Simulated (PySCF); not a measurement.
# C7H7O2: results and run times by method

C7H7O2 (SMILES O=C([O-])C1=CC2CC2C1) has 16 atoms, and is taken here with a charge of −1 and with spin multiplicity 1. An NMR calculation at the PBE0/pcSseg-1 level (188 basis functions) needed 37 s in PySCF, on 1 thread of an Arm Neoverse V1.

Neighbour distances: C–O 1.24 Å, C–C 1.33 to 1.55 Å, C–H 1.08 to 1.09 Å. NMR calculations with field gradients, computed with PySCF 2.14.0 (with in-house routines). Settings: density fitting. Hardware for each run: 1 thread of an Arm Neoverse V1.
- KT2 (6-31G, 95 functions; also a triplet excitation): 20 s; mean C shielding 126.9 ppm, mean H shielding 31.01 ppm, HOMO–LUMO gap 3.00 eV
- PBE0 (pcSseg-1, 188 functions; also fields on a grid): 37 s; mean C shielding 105.3 ppm, mean H shielding 29.82 ppm, HOMO–LUMO gap 5.37 eV

No ratio is drawn from the two times, since the runs differ in settings.

Each time is the wall time of a single run on a host shared with other jobs, which makes it rough. The results hold for the settings shown, and need not be converged.
